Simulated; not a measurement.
# Timings for Si3NH3: HF and r²SCAN

Si3NH3 (SMILES [Si]=[Si]=N[SiH3]) has 7 atoms, and is taken here as neutral and with spin multiplicity 1. A run at the r²SCAN-D4/def2-SVP level (83 basis functions) needed 2.0 s, on 2 threads of an Intel Xeon Platinum 8488C (Sapphire Rapids). Every run below took under ten seconds.

Neighbour distances: Si–Si 2.18 Å, Si–N 1.62 to 1.70 Å, Si–H 1.47 to 1.48 Å. Single points, run with an electronic-structure code. Hardware for each run: 2 threads of an Intel Xeon Platinum 8488C (Sapphire Rapids).

| Method | Basis | Energy (hartree) | Wall time | Notes |
| --- | --- | --- | --- | --- |
| r²SCAN-D4 | def2-SVP (83 functions) | −924.49210 | 2.0 s | no search from other starts |
| HF | STO-3G (35 functions) | −912.07539 | 0.38 s |  |

No cost ratio is given, since the runs differ in settings.

The r²SCAN-D4/def2-SVP run was launched with `dft run input.yaml --threads 2 --pin off --max-ram 4350MiB --events-out events.jsonl --progress --plain --runs-dir runs`.

Each time is the wall time of a single run on a host shared with other jobs, which makes it rough. The program was a development build of December 2026, and later builds may differ in speed. Unless noted, its times include a search for a lower state from other starts. The results hold for the settings shown, and need not be converged.
